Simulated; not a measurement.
C2H5B at 3 levels of theory: results, times and hardware

C2H5B (SMILES [BH3-][C]=C) has 8 atoms, and is taken here with a charge of −1 and with spin multiplicity 2. A run at the CCSD(T)/def2-SVPD level (100 basis functions) finished in 20 s, on 2 threads of an Intel Xeon at 2.5 GHz (Skylake/Cascade Lake). Every run below took under a minute.

Neighbour distances: C–C 1.32 Å, B–C 1.57 Å, C–H 1.10 to 1.11 Å, B–H 1.24 to 1.26 Å. Single points, computed with an electronic-structure code. Settings: unrestricted. Hardware for each run: 2 threads of an Intel Xeon at 2.5 GHz (Skylake/Cascade Lake).

Method   Basis                        Energy (hartree)  Correlation energy (hartree)  Wall time  Notes
MP2      def2-TZVPPD (196 functions)  −103.72198        −0.43725                      6.9 s      3 frozen orbitals
CCSD(T)  def2-SVPD (100 functions)    −103.61072        −0.43734                      20 s       3 frozen orbitals

No cost ratio is given, since the runs differ in settings.

Another geometry was used too. Neighbour distances: C–C 1.30 Å, B–C 1.57 Å, C–H 1.10 to 1.11 Å, B–H 1.23 Å. Single point, computed with an electronic-structure code. Settings: def2-SVPD (100 functions); unrestricted; no search from other starts. r²SCAN-D4 took 5.1 s on 2 threads of an Intel Xeon at 2.5 GHz (Skylake/Cascade Lake). Result: energy −103.85713 hartree.

The CCSD(T)/def2-SVPD run was launched with:
    dft run input.yaml --threads 2 --pin off --max-ram 4350MiB --events-out events.jsonl --progress --plain --runs-dir runs

Each time is the wall time of a single run on a shared host, where other jobs can slow it. The program was a development build of December 2026, and later builds may differ in speed. Unless noted, its times include a search for a lower state from other starts. The results hold for the settings shown, and need not be converged.
